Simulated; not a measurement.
How long does CCSD(T) take for C3H5?

C3H5 has 8 atoms, and is taken here as neutral and with spin multiplicity 2. A run at the CCSD(T)/def2-TZVPP level (163 basis functions) finished in 54 s, on 2 threads of an Arm Neoverse V2. Every run below took under a minute.

Neighbour distances: C–C 1.20 Å, C–H 1.06 to 1.08 Å. No bond of normal length joins C2H2 and CH3, which come within 2.61 Å. Single points, run with an electronic-structure code. Settings: unrestricted. Hardware for each run: 2 threads of an Arm Neoverse V2.

Method     Basis                       Energy (hartree)  Correlation energy (hartree)  Wall time  Notes
LDA        def2-TZVPP (163 functions)  −116.06497        –                             0.70 s
PBE-D4     def2-TZVPP (163 functions)  −117.04506        –                             1.6 s
B97M-V     def2-TZVPP (163 functions)  −117.21306        –                             6.0 s
r²SCAN-D4  def2-TZVPP (163 functions)  −117.13813        –                             3.3 s
B3LYP-D4   def2-TZVPP (163 functions)  −117.23001        –                             1.9 s
PBE0-D4    def2-TZVPP (163 functions)  −117.06038        –                             2.0 s
ωB97M-V    def2-TZVPP (163 functions)  −117.14585        –                             6.0 s
PBE-QIDH   def2-TZVPP (163 functions)  −117.03980        –                             3.3 s      3 frozen orbitals
MP2        def2-QZVPP (321 functions)  −116.93363        −0.49734                      11 s       3 frozen orbitals
RPA@PBE    def2-TZVPP (163 functions)  −117.20931        −0.80177                      2.7 s      3 frozen orbitals
CCSD(T)    def2-TZVPP (163 functions)  −116.95203        −0.52116                      54 s       3 frozen orbitals

No ratio to PBE-D4/def2-TZVPP is drawn for the higher levels, because of different settings or searches for a lower state.

The CCSD(T)/def2-TZVPP run was launched with:
    dft run in.yaml --threads 2 --pin off --events-out ev --progress --plain --max-ram 4352MiB

Times are wall-clock times, each measured once on a host shared with other jobs, which makes it rough. The times of the program are those of a development build of December 2026. Unless noted, its times include a search for a lower state from other starts. The results hold for the settings shown, and need not be converged.
